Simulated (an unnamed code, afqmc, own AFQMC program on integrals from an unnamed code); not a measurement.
# Timings for CHB: PBE, CCSD(T) and more

CHB has 3 atoms, and is taken here as neutral and with spin multiplicity 3, which need not be its ground state. A run at the CCSD(T)/def2-QZVPP level (144 basis functions) finished in 7.0 s in the unnamed code, on 4 threads of an Arm Neoverse V2.

Neighbour distances: B–C 1.35 Å, C–H 1.07 Å. The geometry need not be a minimum. Single points, run with the unnamed code.

| Method | Basis | Energy (hartree) | Correlation energy (hartree) | Wall time | Hardware | Notes |
| --- | --- | --- | --- | --- | --- | --- |
| BLYP | 6-31G (20 functions) | −63.29692 | – | 0.99 s | 1 thread, Arm Neoverse V2 | unrestricted |
| PBE | 6-31G (20 functions) | −63.22605 | – | 0.84 s | 1 thread, Arm Neoverse V2 | unrestricted |
| r²SCAN | 6-31G (20 functions) | −63.28482 | – | 1.1 s | 1 thread, Arm Neoverse V2 | unrestricted |
| HF | 6-31G (20 functions) | −62.93480 | – | 0.12 s | 1 thread, Arm Neoverse V2 | unrestricted |
| B3LYP | 6-31G (20 functions) | −63.32608 | – | 0.51 s | 1 thread, Arm Neoverse V2 | unrestricted |
| PBE0 | 6-31G (20 functions) | −63.23547 | – | 0.36 s | 1 thread, Arm Neoverse V2 | unrestricted |
| ωB97M-V | 6-31G (20 functions) | −63.28641 | – | 1.8 s | 1 thread, Arm Neoverse V2 | unrestricted |
| PBE-QIDH | 6-31G (20 functions) | −63.18362 | – | 0.51 s | 1 thread, Arm Neoverse V2 | 2 frozen orbitals; unrestricted |
| MP2 | cc-pVDZ (33 functions) | −63.11462 | −0.15310 | 0.24 s | 1 thread, Arm Neoverse V2 | 2 frozen orbitals; unrestricted |
| RPA@PBE | 6-31G (20 functions) | −63.12376 | −0.19852 | 1.1 s | 1 thread, Arm Neoverse V2 | 2 frozen orbitals; unrestricted |
| SC-NEVPT2(4,4) | 6-31G (20 functions) | −63.04312 | – | 0.21 s | 1 thread, Arm Neoverse V2 | frozen core; restricted open-shell |
| CCSD(T) | 6-31G (20 functions) | −63.06281 | −0.12801 | 0.63 s | 1 thread, Arm Neoverse V2 | 2 frozen orbitals; unrestricted |
| CCSD(T) | def2-QZVPP (144 functions) | −63.21430 | −0.23291 | 7.0 s | 4 threads, Arm Neoverse V2 | 2 frozen orbitals; unrestricted |
| CCSDT | 6-31G* (32 functions) | −63.13505 | −0.18715 | 2.3 s | 1 thread, AMD EPYC 9B45 (Zen 5) | 2 frozen orbitals; restricted open-shell |
| CCSDT(Q) | 6-31G (20 functions) | −63.06422 | −0.12942 | 2.6 s | 1 thread, Arm Neoverse V2 | 2 frozen orbitals; unrestricted |
| CCSDTQ | 6-31G (20 functions) | −63.06420 | −0.12940 | 22 s | 1 thread, Arm Neoverse V2 | 2 frozen orbitals; unrestricted |
| full CI | 6-31G (20 functions) | −63.06423 | – | 13 s | 1 thread, Arm Neoverse V2 | 2 frozen orbitals; restricted open-shell |
| full CI | 6-31G (20 functions) | −63.06423 | – | 13 s | 1 × NVIDIA H100 + 1 thread, AMD EPYC 7R13 (Zen 3) | 2 frozen orbitals; restricted open-shell |

No ratio to PBE/6-31G is drawn for the higher levels, because of different hardware or settings or searches for a lower state. CCSDTQ/6-31G lies 1.39 millihartree below CCSD(T)/6-31G.

The geometry is the same as above. Single point, run with afqmc (an in-house AFQMC program). Settings: 6-31G (20 functions); unrestricted; 8 correlated electrons; integrals made beforehand. AFQMC/HF (phaseless, with the HF trial state; statistical error 0.85 millihartree) result: energy −63.06165 hartree.

The CCSD(T)/def2-QZVPP run was launched with `dft run in.yaml --threads 4 --pin off --events-out ev --progress --plain --max-ram 9574MiB`.

Times are wall-clock times, each measured once on a host shared with other jobs, which makes it rough. Other jobs may have used the GPU too. The unnamed code was a development build of December 2026, and later builds may differ in speed. Unless noted, its times include a search for a lower state from other starts. Results belong to these settings; their convergence is not shown here.
